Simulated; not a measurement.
# GaSiH5SO: results and run times by method

GaSiH5SO has 9 atoms, and is taken here with a charge of +1 and with spin multiplicity 2. A run at the CCSD(T)/def2-TZVPP level (233 basis functions) finished in 15 s, on one NVIDIA H100 GPU and 2 threads of an AMD EPYC 7R13 (Zen 3). Every run below took under five minutes.

Neighbour distances include: Ga–S 2.19 Å, Ga–O 1.78 Å, Si–O 1.63 Å, Ga–H 1.55 Å. Single points, computed with an electronic-structure code. Settings: unrestricted.

| Method | Basis | Energy (hartree) | Correlation energy (hartree) | Wall time | Hardware | Notes |
| --- | --- | --- | --- | --- | --- | --- |
| PBE-D4 | def2-TZVPP (233 functions) | −2689.87910 | – | 17 s | 2 threads, AMD EPYC 7R13 (Zen 3) |  |
| r²SCAN-D4 | def2-TZVPP (233 functions) | −2690.47162 | – | 29 s | 2 threads, AMD EPYC 7R13 (Zen 3) |  |
| B3LYP-D4 | def2-TZVPP (233 functions) | −2690.67068 | – | 27 s | 2 threads, AMD EPYC 7R13 (Zen 3) |  |
| PBE0-D4 | def2-TZVPP (233 functions) | −2689.96809 | – | 24 s | 2 threads, AMD EPYC 7R13 (Zen 3) |  |
| ωB97M-V | def2-TZVPP (233 functions) | −2690.37411 | – | 71 s | 2 threads, AMD EPYC 7R13 (Zen 3) |  |
| B2PLYP | def2-TZVPP (233 functions) | −2689.89651 | – | 31 s | 2 threads, AMD EPYC 7R13 (Zen 3) | 20 frozen orbitals |
| MP2 | def2-QZVPP (436 functions) | −2688.40444 | −1.01249 | 19 s | 1 × NVIDIA H100 + 2 threads, AMD EPYC 7R13 (Zen 3) | 20 frozen orbitals |
| CCSD(T) | def2-TZVPP (233 functions) | −2688.12248 | −0.79650 | 15 s | 1 × NVIDIA H100 + 2 threads, AMD EPYC 7R13 (Zen 3) | 20 frozen orbitals |

No ratio to PBE-D4/def2-TZVPP is drawn for the higher levels, because of different hardware or settings or searches for a lower state.

The CCSD(T)/def2-TZVPP run was launched with `dft run in.yaml --threads 2 --pin off --events-out ev --progress --plain --max-ram 32768MiB --backend cuda --devices 0, --max-vram 18GiB`.

Times are wall-clock times, each measured once on a host shared with other jobs, which makes it rough. Other jobs may have used the GPU too. The program was a development build of December 2026, and later builds may differ in speed. Unless noted, its times include a search for a lower state from other starts. The results hold for the settings shown, and need not be converged.
